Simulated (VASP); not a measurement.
# Timings for CaMg15O16: PBE and HSE06

The system is a supercell of composition CaMg15O16. A run at the HSE06 level (32 atoms, 2×2×2 k mesh) took 11 min in VASP, on one NVIDIA H100 GPU and 1 MPI rank on an AMD EPYC 7R13 (Zen 3).

Cell: 32 atoms, edges of 7.304 Å, angles of 109.5°, 9.37 Å³ per atom. Single points with forces and stress, computed with VASP 6.6.1. Settings: plane waves to 520 eV with PAW (Ca_sv, Mg, O); a 2×2×2 k mesh; no spin polarisation. Hardware for each run: one NVIDIA H100 GPU and 1 MPI rank on an AMD EPYC 7R13 (Zen 3).

| Method | Gap (eV) | Pressure (GPa) | Largest force (eV/Å) | Wall time | Notes |
| --- | --- | --- | --- | --- | --- |
| PBE | 4.82 | 8.8 | 0.063 | 71 s | also fields on a grid |
| HSE06 | 6.54 | 3.5 | 0.083 | 11 min | PRECFOCK = Fast |

No ratio is drawn from the two times, since the runs differ in settings. The gap is 1.72 eV wider with HSE06 than with PBE. The time of HSE06 includes a first step with PBE, which took 70 s.

Each step of the HSE06 run was launched with `mpirun -np 1 vasp_std > vasp.out`.

Times are wall-clock times, each measured once on a shared host, where other jobs can slow it. Other jobs may have used the GPU too. Gaps lie between the cell's highest filled and lowest empty level on the k mesh. The results hold for the settings shown, and need not be converged.
